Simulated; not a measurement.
# BeF2 at 2 levels of theory: results, times and hardware

The system is a crystal of composition BeF2. A relaxation of cell and atoms at the r²SCAN+rVV10 level (6 atoms, 10×10×10 k mesh) finished in 63 s, on 2 threads of an Intel Xeon Platinum 8259CL (Cascade Lake).

Starting cell: 6 atoms, space group I4_1/amd, edges of 4.636 Å, angles of 135.8°, 135.8° and 64.3°, 7.95 Å³ per atom. Relaxation of cell and atoms, computed with an electronic-structure code. Settings: plane waves to 500 eV with PAW; a 10×10×10 k mesh; no spin polarisation. r²SCAN+rVV10 took 63 s on 2 threads of an Intel Xeon Platinum 8259CL (Cascade Lake). Result: relaxed volume 7.79 Å³/atom, gap 10.30 eV.

Starting cell: 6 atoms, space group I4_1/amd, edges of 3.926 Å, angles of 139.4°, 139.4° and 58.8°, 4.24 Å³ per atom. Relaxation of cell and atoms, computed with an electronic-structure code. Further output: fields on a grid. Settings: plane waves to 420 eV with PAW; a 10×10×10 k mesh; no spin polarisation. PBEsol took 56 s on 2 threads of an Intel Xeon Platinum 8259CL (Cascade Lake). Result: relaxed volume 7.95 Å³/atom, gap 9.02 eV.

The r²SCAN+rVV10 run was launched with `dft run input.yaml --threads 2 --pin off --max-ram 2211MiB --backend cpu --events-out ev --progress --plain --runs-dir out`.

Times are wall-clock times, each measured once on a shared host, where other jobs can slow it. The program was a development build of December 2026, and later builds may differ in speed. Gaps are read on the k mesh, which can miss the band edges. Results belong to these settings; their convergence is not shown here.
